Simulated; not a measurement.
# What PBE and CCSDT(Q) cost for CHPSi

CHPSi has 4 atoms, and is taken here as neutral and with spin multiplicity 1. A run at the CCSDT(Q)/cc-pVDZ level (55 basis functions) needed 28 s, on 1 thread of an Arm Neoverse V1.

Neighbour distances: Si–P 2.09 Å, Si–C 1.77 Å, P–H 1.43 Å. Single points, run with an electronic-structure code. Each one ran with 1 thread of an Arm Neoverse V1.

| Method | Basis | Energy (hartree) | Correlation energy (hartree) | Dipole (D) | Wall time | Notes |
| --- | --- | --- | --- | --- | --- | --- |
| PBE | cc-pVDZ (55 functions) | −668.97311 | – | – | 18 s | unrestricted |
| r²SCAN | cc-pVDZ (55 functions) | −669.24889 | – | 2.29 | 68 s | unrestricted; also forces |
| HF | cc-pVDZ (55 functions) | −667.90770 | – | – | 7.5 s | unrestricted |
| B3LYP | cc-pVDZ (55 functions) | −669.35571 | – | – | 18 s | unrestricted |
| CAM-B3LYP | cc-pVDZ (55 functions) | −669.29068 | – | – | 17 s | unrestricted |
| HSE06 | cc-pVDZ (55 functions) | −669.00364 | – | – | 27 s | unrestricted |
| B2PLYP | cc-pVDZ (55 functions) | −669.01373 | – | – | 28 s | 11 frozen orbitals; unrestricted |
| MP2 | cc-pVDZ (55 functions) | −668.19632 | −0.32470 | – | 0.51 s | no frozen orbitals; no search from other starts; density fitting; also forces |
| RPA@PBE | cc-pVDZ (55 functions) | −668.40698 | −0.56123 | – | 24 s | 11 frozen orbitals; unrestricted |
| SC-NEVPT2(6,5) | STO-3G (24 functions) | −660.35819 | – | – | 1.4 s |  |
| CCSD(T) | cc-pVDZ (55 functions) | −668.25300 | −0.38137 | – | 5.5 s | 11 frozen orbitals; also forces |
| CCSDT(Q) | cc-pVDZ (55 functions) | −668.25989 | −0.38825 | – | 28 s | 11 frozen orbitals |

No ratio to PBE/cc-pVDZ is drawn for the higher levels, because of different settings or searches for a lower state. ⟨S²⟩ of the unrestricted determinant reaches 1.58, against 0.00 for a pure spin state. CCSDT(Q)/cc-pVDZ lies 6.89 millihartree below CCSD(T)/cc-pVDZ. The T1 diagnostic reaches 0.068, so coupled cluster is less dependable here than usual.

The CCSDT(Q)/cc-pVDZ run was launched with `dft run in.yaml --threads 1 --pin off --events-out ev --progress --plain --max-ram 2393MiB`.

Each time is the wall time of a single run on a host shared with other jobs, which makes it rough. The program was a development build of December 2026, and later builds may differ in speed. Unless noted, its times include a search for a lower state from other starts. Results belong to these settings; their convergence is not shown here.
